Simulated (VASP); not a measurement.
# The cost of calculations on NiH2Cl

The system is a crystal of composition NiH2Cl. A run at the r²SCAN level (4 atoms, 12×12×8 k mesh) took 3.1 min in VASP, with 1 MPI rank on an Intel Xeon.

Cell: 4 atoms, space group P6/mmm, edges of 3.089, 3.089 and 4.531 Å, angles of 90°, 90° and 120°, 9.36 Å³ per atom. Single points with forces and stress, computed with VASP 6.6.1. Settings: a 12×12×8 k mesh; no spin polarisation.
- PBE (plane waves to 520 eV with PAW (Cl, H, Ni); also fields on a grid): 95 s with 1 MPI rank on an Intel Xeon Platinum 8259CL (Cascade Lake); no gap, pressure −0.1 GPa
- r²SCAN (plane waves to 660 eV with PAW (Cl, H, Ni)): 3.1 min with 1 MPI rank on an Intel Xeon; no gap, pressure −2.7 GPa

No ratio is drawn from the two times, since the runs differ in hardware and settings. The time of r²SCAN includes a first step with PBE, which took 41 s.

Each step of the r²SCAN run was launched with `mpirun -np 1 vasp_std > vasp.out`.

Times are wall-clock times, each measured once on a host shared with other jobs, which makes it rough. Results belong to these settings; their convergence is not shown here.
